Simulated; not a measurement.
Timings for CH7BOSi: LDA, CCSD(T) and more

CH7BOSi (SMILES OCB[SiH3]) has 11 atoms, and is taken here as neutral and with spin multiplicity 1. A run at the CCSD(T)/def2-TZVPP level (233 basis functions) needed 8.7 min, on 2 threads of an Arm Neoverse V1.

Neighbour distances include: B–Si 2.02 Å, C–O 1.41 Å, B–C 1.55 Å, Si–H 1.49 Å. Single points, computed with an electronic-structure code. Each run used 2 threads of an Arm Neoverse V1.

Method     Basis                       Energy (hartree)  Correlation energy (hartree)  HOMO–LUMO gap (eV)  Dipole (D)  Wall time  Notes
LDA        def2-TZVPP (233 functions)  −429.49821        –                             3.57                –           1.8 s
BLYP-D4    def2-TZVPP (233 functions)  −431.85586        –                             3.71                –           3.4 s
B97M-V     def2-TZVPP (233 functions)  −431.81532        –                             4.36                –           13 s
r²SCAN-D4  def2-TZVPP (233 functions)  −431.79140        –                             4.29                1.92        6.5 s      also forces
HSE06-D4   def2-TZVPP (233 functions)  −431.59876        –                             5.48                –           4.4 s
LC-ωPBE    def2-TZVPP (233 functions)  −431.72238        –                             11.41               –           3.8 s
PBE0-D4    def2-TZVPP (233 functions)  −431.61408        –                             6.27                –           3.9 s
B2PLYP     def2-TZVPP (233 functions)  −431.66049        –                             –                   –           7.0 s      8 frozen orbitals
MP2        def2-QZVPP (451 functions)  −431.15038        −0.68673                      –                   –           29 s       8 frozen orbitals
RPA@PBE    def2-TZVPP (233 functions)  −431.51676        −1.11874                      –                   –           7.5 s      8 frozen orbitals
CCSD(T)    def2-TZVPP (233 functions)  −431.16359        −0.71573                      –                   –           8.7 min    8 frozen orbitals

On like hardware and at like settings, B2PLYP/def2-TZVPP took about 4.0 times as long as LDA/def2-TZVPP, RPA@PBE/def2-TZVPP about 4.3 times and CCSD(T)/def2-TZVPP about 300 times. No ratio to LDA/def2-TZVPP is drawn for r²SCAN-D4/def2-TZVPP or MP2/def2-QZVPP, since the runs differ in settings.

The CCSD(T)/def2-TZVPP run was launched with:
    dft run in.yaml --threads 2 --pin off --events-out ev --progress --plain --max-ram 4352MiB

Each time is the wall time of a single run on a shared host, where other jobs can slow it. The times of the program are those of a development build of December 2026. Unless noted, its times include a search for a lower state from other starts. The results hold for the settings shown, and need not be converged.
